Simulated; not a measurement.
Timings for C3H3O: r²SCAN, MP2 and more

C3H3O (SMILES C[C]=C=O) has 7 atoms, and is taken here as neutral and with spin multiplicity 2. A run at the MP2/def2-TZVPP level (166 basis functions) finished in 13 s, on 1 thread of an Arm Neoverse V2. Every run below took under a minute.

Neighbour distances: C–O 1.20 Å, C–C 1.29 to 1.46 Å, C–H 1.11 to 1.12 Å. Single points, run with an electronic-structure code. Settings: unrestricted. Each run used 1 thread of an Arm Neoverse V2.

Method   Basis                       Energy (hartree)  Correlation energy (hartree)  Dipole (D)  Wall time  Notes
PBE0     def2-TZVPD (178 functions)  −191.10053        –                             3.12        35 s       also forces
MP2      def2-TZVPP (166 functions)  −190.87076        −0.67300                      –           13 s       4 frozen orbitals
CCSD(T)  def2-SVP (71 functions)     −190.57810        −0.60156                      –           11 s       4 frozen orbitals

No ratio to PBE0/def2-TZVPD is drawn for MP2/def2-TZVPP or CCSD(T)/def2-SVP, since the runs differ in settings.

Another geometry was used too. Neighbour distances: C–O 1.19 Å, C–C 1.25 to 1.43 Å, C–H 1.09 Å. Single point, run with an electronic-structure code. Settings: def2-SVP (71 functions); unrestricted; no search from other starts. r²SCAN-D4 took 20 s on 1 thread of an Arm Neoverse V2. Result: energy −190.99983 hartree.

The MP2/def2-TZVPP run was launched with:
    dft run input.yaml --threads 1 --pin off --max-ram 2610MiB --events-out events.jsonl --progress --plain --runs-dir runs

Times are wall-clock times, each measured once on a shared host, where other jobs can slow it. The times of the program are those of a development build of December 2026. Unless noted, its times include a search for a lower state from other starts. The results hold for the settings shown, and need not be converged.
